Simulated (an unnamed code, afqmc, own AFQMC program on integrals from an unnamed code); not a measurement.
# SiHBr2: results and run times by method

SiHBr2 has 4 atoms, and is taken here as neutral and with spin multiplicity 2. A run at the CCSD(T)/def2-QZVPP level (278 basis functions) took 12 s in the unnamed code, on one NVIDIA H100 GPU and 1 thread of an AMD EPYC 7R13 (Zen 3).

Neighbour distances: Si–Br 2.22 Å, Si–H 1.50 Å. Single points, run with the unnamed code. Settings: unrestricted. Each run used one NVIDIA H100 GPU and 1 thread of an AMD EPYC 7R13 (Zen 3).

| Method | Basis | Energy (hartree) | Correlation energy (hartree) | Wall time | Notes |
| --- | --- | --- | --- | --- | --- |
| PBE | def2-TZVP (139 functions) | −5437.53961 | – | 3.7 s |  |
| r²SCAN | def2-TZVP (139 functions) | −5438.40825 | – | 4.0 s |  |
| B3LYP | def2-TZVP (139 functions) | −5438.53542 | – | 4.0 s |  |
| PBE0 | def2-TZVP (139 functions) | −5437.74549 | – | 4.9 s |  |
| ωB97M-V | def2-TZVP (139 functions) | −5438.14946 | – | 8.5 s |  |
| B2PLYP | def2-TZVP (139 functions) | −5437.50085 | – | 4.7 s | 33 frozen orbitals |
| CCSD(T) | def2-TZVPP (152 functions) | −5434.89417 | −0.47556 | 3.5 s | 33 frozen orbitals |
| CCSD(T) | def2-QZVPP (278 functions) | −5435.04652 | −0.52030 | 12 s | 33 frozen orbitals |
| CCSDT(Q) | def2-SVP (87 functions) | −5434.03863 | −0.35790 | 17 s | 33 frozen orbitals |

No ratio to PBE/def2-TZVP is drawn for the higher levels, because of different settings or searches for a lower state.

The geometry is the same as above. Single point, run with afqmc (an in-house AFQMC program). Settings: def2-SVP (87 functions); unrestricted; 19 correlated electrons; integrals made beforehand; AFQMC/HF (phaseless, with the HF trial state; statistical error 1.18 millihartree) on one NVIDIA H100 GPU and 2 threads of an AMD EPYC 7R13 (Zen 3). Result: energy −5434.03920 hartree.

The CCSD(T)/def2-QZVPP run was launched with `dft run in.yaml --threads 1 --pin off --events-out ev --progress --plain --max-ram 16896MiB --backend cuda --devices 0, --max-vram 18GiB`.

Times are wall-clock times, each measured once on a host shared with other jobs, which makes it rough. Other jobs may have used the GPU too. The unnamed code was a development build of December 2026, and later builds may differ in speed. Unless noted, its times include a search for a lower state from other starts. Results belong to these settings; their convergence is not shown here.
